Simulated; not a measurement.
Timings for GeH6S: PBE, CCSD(T) and more

GeH6S (SMILES S.[GeH4]) has 8 atoms, and is taken here as neutral and with spin multiplicity 1. A run at the CCSD(T)/def2-TZVPPD level (207 basis functions) finished in 13 s, on 4 threads of an Intel Xeon 6975P-C (Granite Rapids). Every run below took under a minute.

Neighbour distances: Ge–H 1.53 to 1.54 Å, S–H 1.34 Å. No bond of normal length joins H2S and GeH4, which come within 3.22 Å. Single points, computed with an electronic-structure code. Each run used 4 threads of an Intel Xeon 6975P-C (Granite Rapids).

Method     Basis                        Energy (hartree)  Correlation energy (hartree)  HOMO–LUMO gap (eV)  Wall time  Notes
PBE-D4     def2-TZVPPD (207 functions)  −2478.29232       –                             –                   1.6 s
revPBE-D4  def2-TZVPPD (207 functions)  −2478.57155       –                             –                   0.75 s
B97M-V     def2-TZVPPD (207 functions)  −2478.30892       –                             –                   2.5 s
r²SCAN-D4  def2-TZVPPD (207 functions)  −2478.75222       –                             –                   2.1 s
HF         STO-3G (33 functions)        −2448.38486       –                             –                   0.10 s
B3LYP-D4   def2-TZVPPD (207 functions)  −2478.87635       –                             –                   1.1 s
HSE06-D4   def2-TZVPPD (207 functions)  −2478.37869       –                             –                   1.0 s
PBE0-D4    def2-TZVPPD (207 functions)  −2478.38698       –                             7.42                1.9 s
B2PLYP     def2-TZVPPD (207 functions)  −2478.28978       –                             –                   1.8 s      14 frozen orbitals
MP2        def2-QZVPPD (372 functions)  −2477.19467       −0.75430                      –                   5.5 s      14 frozen orbitals
CCSD(T)    def2-TZVPPD (207 functions)  −2476.92448       −0.53730                      –                   13 s       14 frozen orbitals

At the same numerical settings on the same kind of machine, PBE0-D4/def2-TZVPPD took about 1.2 times as long as PBE-D4/def2-TZVPPD, B2PLYP/def2-TZVPPD about 1.1 times and CCSD(T)/def2-TZVPPD about 8.2 times. No ratio to PBE-D4/def2-TZVPPD is drawn for MP2/def2-QZVPPD, since the runs differ in settings.

The CCSD(T)/def2-TZVPPD run was launched with:
    dft run in.yaml --threads 4 --pin off --events-out ev --progress --plain --max-ram 9574MiB

Times are wall-clock times, each measured once on a shared host, where other jobs can slow it. The program was a development build of December 2026, and later builds may differ in speed. Unless noted, its times include a search for a lower state from other starts. The results hold for the settings shown, and need not be converged.
